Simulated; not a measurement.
# ThGe3: results and run times by method

The system is a crystal of composition ThGe3. A run at the r²SCAN level (4 atoms, 8×8×8 k mesh) finished in 7.6 s, on 2 threads of an Intel Xeon at 2.8 GHz (Skylake/Cascade Lake).

Cell: 4 atoms, space group Pm-3m, edges of 4.403 Å, angles of 90°, 21.34 Å³ per atom. Single points with forces, stress and populations, computed with an electronic-structure code. Settings: an 8×8×8 k mesh; no spin polarisation. Each run used 2 threads of an Intel Xeon at 2.8 GHz (Skylake/Cascade Lake).

| Method | Basis | Gap (eV) | Pressure (GPa) | Wall time | Notes |
| --- | --- | --- | --- | --- | --- |
| LDA | PAW, 420 eV | none | −5.6 | 2.8 s |  |
| PBEsol | PAW, 420 eV | none | −3.8 | 3.0 s |  |
| r²SCAN | PAW, 500 eV | none | −0.8 | 7.6 s | also fields on a grid |

No ratio to LDA is drawn for r²SCAN, since the runs differ in settings.

The r²SCAN run was launched with `dft run input.yaml --threads 2 --pin off --max-ram 3072MiB --backend cpu --events-out ev --progress --plain --runs-dir out`.

Times are wall-clock times, each measured once on a host shared with other jobs, which makes it rough. The program was a development build of December 2026, and later builds may differ in speed. Results belong to these settings; their convergence is not shown here.
